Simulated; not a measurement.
PtS: results and run times by method

The system is a crystal of composition PtS. A run at the r²SCAN+U level (4 atoms, 5×5×3 k mesh) needed 32 s, on 4 threads of an Arm Neoverse N1.

Cell: 4 atoms, space group P6_3mc, edges of 4.091, 4.091 and 6.700 Å, angles of 90°, 90° and 120°, 24.27 Å³ per atom. Single points with forces, stress and populations, run with an electronic-structure code. Settings: a 5×5×3 k mesh; spin-polarised.

Method    Basis        Gap (eV)  Pressure (GPa)  Largest force (eV/Å)  Wall time  Hardware                    Notes
LDA       PAW, 420 eV  none      −19.1           0.174                 5.7 s      2 threads, Arm Neoverse V2
r²SCAN+U  PAW, 500 eV  none      −15.7           0.234                 32 s       4 threads, Arm Neoverse N1  U = 2 eV on Pt

No cost ratio is given, since the runs differ in hardware and settings.

Starting cell: 4 atoms, space group P6_3mc, edges of 3.617, 3.617 and 6.618 Å, angles of 90°, 90° and 120°, 18.74 Å³ per atom. Relaxation of cell and atoms, computed with an electronic-structure code. Further output: fields on a grid. Settings: plane waves to 500 eV with PAW; a 12×12×4 k mesh; no spin polarisation. r²SCAN+rVV10 took 95 s on 2 threads of an AMD EPYC 7R13 (Zen 3). Result: relaxed volume 18.31 Å³/atom, no gap.

The r²SCAN+U run was launched with:
    dft run input.yaml --threads 4 --pin off --max-ram 6144MiB --backend cpu --events-out ev --progress --plain --runs-dir out

Times are wall-clock times, each measured once on a host shared with other jobs, which makes it rough. The program was a development build of December 2026, and later builds may differ in speed. Some runs may not have reached the lowest state. The results hold for the settings shown, and need not be converged.
